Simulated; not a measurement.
# BHSF2 at 2 levels of theory: results, times and hardware

BHSF2 (SMILES FB(F)S) has 5 atoms, and is taken here as neutral and with spin multiplicity 3, which need not be its ground state. A run at the CAM-B3LYP-D3(BJ)/aug-pcseg-2 level (211 basis functions) finished in 98 s, on 2 threads of an AMD EPYC 7R13 (Zen 3).

Neighbour distances: B–S 2.02 Å, B–F 1.48 Å, S–H 1.50 Å. The geometry need not be a minimum. Single point with forces, run with an electronic-structure code. Settings: aug-pcseg-2 (211 functions); unrestricted. CAM-B3LYP-D3(BJ) took 98 s on 2 threads of an AMD EPYC 7R13 (Zen 3). Result: energy −623.30530 hartree, dipole 2.06 D.

Another geometry was used too. Neighbour distances: B–S 1.89 Å, B–F 1.28 to 1.41 Å, S–H 1.44 Å. The geometry need not be a minimum. Single point with forces, run with an electronic-structure code. Settings: x2c-TZVPPall (149 functions); restricted open-shell. r²SCANh took 12 s on 2 threads of an AMD EPYC 7R13 (Zen 3). Result: energy −624.50543 hartree, dipole 0.45 D.

The CAM-B3LYP-D3(BJ)/aug-pcseg-2 run was launched with `dft run in.yaml --threads 2 --pin off --events-out ev --progress --plain --max-ram 22528MiB --backend cpu`.

Each time is the wall time of a single run on a shared host, where other jobs can slow it. The times of the program are those of a development build of December 2026. Unless noted, its times include a search for a lower state from other starts. The results hold for the settings shown, and need not be converged.
